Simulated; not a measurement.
# The cost of calculations on HfSi4

HfSi4 has 5 atoms, and is taken here as neutral and with spin multiplicity 5, which need not be its ground state. A run at the PBE0-D4/def2-TZVP level (188 basis functions) took 8.0 s, on 4 threads of an Arm Neoverse V2, building on an earlier run.

Neighbour distances: Hf–Si 2.65 to 3.27 Å, Si–Si 2.33 to 2.49 Å. Single points, run with an electronic-structure code. Settings: def2-TZVP (188 functions); unrestricted; no search from other starts; core potential; started from an earlier run. Each run used 4 threads of an Arm Neoverse V2.

| Method | Energy (hartree) | Wall time |
| --- | --- | --- |
| PBE-D4 | −1205.36187 | 4.0 s |
| r²SCAN-D4 | −1205.81888 | 12 s |
| PBE0-D4 | −1205.41122 | 8.0 s |
| r²SCANh-D4 | −1205.79111 | 14 s |
| ωB97X-V | −1205.62299 | 48 s |

No ratio to PBE-D4 is drawn for the higher levels, because of a start from an earlier run.

The PBE0-D4 run was launched with `dft run in.yaml --threads 4 --pin off --events-out ev --progress --plain --max-ram 4787MiB`.

Times are wall-clock times, each measured once on a shared host, where other jobs can slow it. The program was a development build of December 2026, and later builds may differ in speed. The results hold for the settings shown, and need not be converged.
